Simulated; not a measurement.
# What r²SCAN and CCSD(T) cost for C3H8O2Si

C3H8O2Si (SMILES COC1OC1[SiH3]) has 14 atoms, and is taken here as neutral and with spin multiplicity 1. A run at the CCSD(T)/def2-SVP level (128 basis functions) needed 8.4 s, on 2 threads of an Intel Xeon 6975P-C (Granite Rapids). Every run below took under ten seconds.

Neighbour distances include: Si–C 1.89 Å, C–O 1.38 to 1.46 Å, C–C 1.48 Å, Si–H 1.49 Å. Single points, run with an electronic-structure code. Hardware for each run: 2 threads of an Intel Xeon 6975P-C (Granite Rapids).
- MP2 (def2-TZVPP, 309 functions; 10 frozen orbitals): 6.3 s; energy −558.06588 hartree, correlation energy −1.09929 hartree
- CCSD(T) (def2-SVP, 128 functions; 10 frozen orbitals): 8.4 s; energy −557.51642 hartree, correlation energy −0.96718 hartree

No cost ratio is given, since the runs differ in settings.

Another geometry was used too. Neighbour distances include: Si–C 1.89 Å, C–O 1.37 to 1.43 Å, C–C 1.47 Å, Si–H 1.45 to 1.47 Å. Single point, run with an electronic-structure code. Settings: def2-SVP (128 functions); no search from other starts. r²SCAN-D4 took 1.1 s on 2 threads of an Intel Xeon 6975P-C (Granite Rapids). Result: energy −558.53201 hartree, HOMO–LUMO gap 7.02 eV.

The CCSD(T)/def2-SVP run was launched with `dft run input.yaml --threads 2 --pin off --max-ram 5220MiB --events-out events.jsonl --progress --plain --runs-dir runs`.

Each time is the wall time of a single run on a host shared with other jobs, which makes it rough. The times of the program are those of a development build of December 2026. Unless noted, its times include a search for a lower state from other starts. Results belong to these settings; their convergence is not shown here.
